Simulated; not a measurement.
# Ta36N59O: results and run times by method

The system is a supercell of composition Ta36N59O. A run at the r²SCAN level (96 atoms, 1×1×1 k mesh) took 75 s, on 8 threads of an Arm Neoverse V1. Every run below took under ten minutes.

Cell: 96 atoms, edges of 11.632, 10.924 and 10.235 Å, angles of 90°, 90° and 110.8°, 12.67 Å³ per atom. Single points with forces, computed with an electronic-structure code. Settings: spin-polarised; total moment held. Hardware for each run: 8 threads of an Arm Neoverse V1.

| Method | Basis | k mesh | Gap (eV) | Largest force (eV/Å) | Net moment (μB) | Wall time | Notes |
| --- | --- | --- | --- | --- | --- | --- | --- |
| PBEsol | PAW (an earlier set), 420 eV | 2×2×2 shifted | 0.02 | 0.258 | 1.00 | 5.3 min | started from an earlier run; also populations, field gradients and analysis of states |
| r²SCAN | PAW (an earlier set), 500 eV | 1×1×1 | 0.11 | 0.248 | 1.00 | 75 s |  |

No cost ratio is given, since the runs differ in settings.

The r²SCAN run was launched with `dft run input.yaml --threads 8 --pin off --max-ram 19783MiB --backend cpu --events-out ev --progress --plain --runs-dir out`.

Each time is the wall time of a single run on a shared host, where other jobs can slow it. The program was a development build of December 2026, and later builds may differ in speed. With spin, its times can include a search for a lower state. Gaps lie between the cell's highest filled and lowest empty level on the k mesh. Results belong to these settings; their convergence is not shown here.
